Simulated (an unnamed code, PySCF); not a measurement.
# C6H11 at 3 levels of theory: results, times and hardware

C6H11 (SMILES C=C([CH+]C)CC) has 17 atoms, and is taken here with a charge of +1 and with spin multiplicity 1. A TDDFT calculation at the PBE0/aug-cc-pVDZ level (237 basis functions) finished in PySCF, on 1 thread of an AMD EPYC 7R13 (Zen 3).

Neighbour distances: C–C 1.37 to 1.53 Å, C–H 1.08 to 1.10 Å. Single points, run with the unnamed code. Each one ran with 4 threads of an Arm Neoverse V1.

| Method | Basis | Energy (hartree) | Wall time | Notes |
| --- | --- | --- | --- | --- |
| r²SCAN-D4 | def2-SVP (139 functions) | −234.61883 | 2.0 s | no search from other starts |
| HF | STO-3G (41 functions) | −230.57781 | 0.16 s |  |

No cost ratio is given, since the runs differ in settings.

Neighbour distances: C–C 1.37 to 1.53 Å, C–H 1.08 to 1.10 Å. TDDFT calculation with polarisability, run with PySCF 2.14.0 (with in-house routines). Settings: aug-cc-pVDZ (237 functions); density fitting; PBE0 (3 singlets) on 1 thread of an AMD EPYC 7R13 (Zen 3). Result: lowest singlet excitation 3.95 eV, HOMO–LUMO gap 4.68 eV.

The r²SCAN-D4/def2-SVP run was launched with `dft run input.yaml --threads 4 --pin off --max-ram 7830MiB --events-out events.jsonl --progress --plain --runs-dir runs`.

Times are wall-clock times, each measured once on a host shared with other jobs, which makes it rough. The unnamed code was a development build of December 2026, and later builds may differ in speed. Unless noted, its times include a search for a lower state from other starts. Results belong to these settings; their convergence is not shown here.
